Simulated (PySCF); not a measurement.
# What PBE0 and B3LYP cost for C3H6BrF3Si

C3H6BrF3Si (SMILES CC(C(F)F)[SiH](F)Br) has 14 atoms, and is taken here as neutral and with spin multiplicity 1. A TDDFT calculation at the B3LYP/def2-SVPD level (242 basis functions) took 1.9 min in PySCF, on 1 thread of an Arm Neoverse N1. Every run below took under five minutes.

Neighbour distances include: Si–Br 2.19 Å, Si–F 1.60 Å, Si–C 1.90 Å, C–F 1.35 to 1.36 Å. TDDFT calculation with polarisability, computed with PySCF 2.14.0 (with in-house routines). Settings: def2-SVPD (242 functions); density fitting. B3LYP (8 singlets and 3 triplets) took 1.9 min on 1 thread of an Arm Neoverse N1. Result: lowest singlet excitation 7.05 eV, HOMO–LUMO gap 8.11 eV.

The geometry is the same as above. NMR calculation with field gradients, run with PySCF 2.14.0 (with in-house routines). Settings: pcSseg-1 (197 functions); density fitting. PBE0 took 65 s on 1 thread of an Arm Neoverse N1. Result: mean C shielding 129.6 ppm, mean H shielding 28.73 ppm, HOMO–LUMO gap 8.79 eV.

Each time is the wall time of a single run on a shared host, where other jobs can slow it. Results belong to these settings; their convergence is not shown here.
